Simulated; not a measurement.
# The cost of calculations on CH3FOSSi

CH3FOSSi (SMILES O[SiH]1SC1F) has 8 atoms, and is taken here as neutral and with spin multiplicity 1. A run at the CCSD(T)/def2-TZVPP level (219 basis functions) finished in 2.4 min, on 2 threads of an Arm Neoverse V1. Every run below took under five minutes.

Neighbour distances include: Si–S 2.08 Å, Si–O 1.63 Å, C–S 1.86 Å, Si–C 1.85 Å. Single points, computed with an electronic-structure code. Each run used 2 threads of an Arm Neoverse V1.

| Method | Basis | Energy (hartree) | Correlation energy (hartree) | HOMO–LUMO gap (eV) | Dipole (D) | Wall time | Notes |
| --- | --- | --- | --- | --- | --- | --- | --- |
| LDA | def2-TZVPP (219 functions) | −898.77263 | – | 5.16 | – | 1.8 s |  |
| BLYP-D4 | def2-TZVPP (219 functions) | −902.79726 | – | 5.21 | – | 3.0 s |  |
| B97M-V | def2-TZVPP (219 functions) | −902.58962 | – | 5.87 | – | 13 s |  |
| r²SCAN-D4 | def2-TZVPP (219 functions) | −902.67346 | – | 5.87 | 0.94 | 7.5 s | also forces |
| CAM-B3LYP-D4 | def2-TZVPP (219 functions) | −902.77547 | – | 9.76 | – | 4.9 s |  |
| HSE06-D4 | def2-TZVPP (219 functions) | −902.32384 | – | 6.66 | – | 4.8 s |  |
| PBE0-D4 | def2-TZVPP (219 functions) | −902.34732 | – | 7.44 | – | 4.5 s |  |
| B2PLYP | def2-TZVPP (219 functions) | −902.43971 | – | – | – | 8.0 s | 13 frozen orbitals |
| MP2 | def2-QZVPP (401 functions) | −901.58122 | −1.01872 | – | – | 26 s | 13 frozen orbitals |
| RPA@PBE | def2-TZVPP (219 functions) | −901.94964 | −1.48485 | – | – | 7.5 s | 13 frozen orbitals |
| CCSD(T) | def2-TZVPP (219 functions) | −901.53930 | −1.00685 | – | – | 2.4 min | 13 frozen orbitals |

At the same numerical settings on the same kind of machine, B2PLYP/def2-TZVPP took about 4.4 times as long as LDA/def2-TZVPP, RPA@PBE/def2-TZVPP about 4.1 times and CCSD(T)/def2-TZVPP about 80 times. No ratio to LDA/def2-TZVPP is drawn for r²SCAN-D4/def2-TZVPP or MP2/def2-QZVPP, since the runs differ in settings.

The CCSD(T)/def2-TZVPP run was launched with `dft run in.yaml --threads 2 --pin off --events-out ev --progress --plain --max-ram 4352MiB`.

Each time is the wall time of a single run on a host shared with other jobs, which makes it rough. The times of the program are those of a development build of December 2026. Unless noted, its times include a search for a lower state from other starts. Results belong to these settings; their convergence is not shown here.
